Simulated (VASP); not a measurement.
# Timings for FeO: PBE and r²SCAN

The system is a crystal of composition FeO. A run at the r²SCAN+U level (4 atoms, 6×6×4 k mesh) needed 8.2 min in VASP, with 1 MPI rank on an Intel Xeon Platinum 8375C (Ice Lake).

Cell: 4 atoms, space group P6_3/mmc, edges of 2.950, 2.950 and 5.200 Å, angles of 90°, 90° and 120°, 9.80 Å³ per atom. Single points with forces, stress and populations, computed with VASP 6.6.1. Settings: a 6×6×4 k mesh; spin-polarised.

| Method | Basis | Gap (eV) | Pressure (GPa) | Wall time | Hardware | Notes |
| --- | --- | --- | --- | --- | --- | --- |
| PBE+U | PAW (Fe, O), 600 eV | 0.59 | 7.9 | 38 s | 1 MPI rank, Intel Xeon Platinum 8488C (Sapphire Rapids) | U = 2 eV on Fe |
| r²SCAN+U | PAW (Fe, O), 660 eV | none | −0.1 | 8.2 min | 1 MPI rank, Intel Xeon Platinum 8375C (Ice Lake) | U = 1.8 eV on Fe |

No ratio is drawn from the two times, since the runs differ in hardware and settings. The time of r²SCAN+U includes a first step with PBE, which took 5.7 min.

Each step of the r²SCAN+U run was launched with `mpirun -np 1 vasp_std > vasp.out`.

Times are wall-clock times, each measured once on a host shared with other jobs, which makes it rough. Gaps are read on the k mesh, which can miss the band edges. The results hold for the settings shown, and need not be converged.
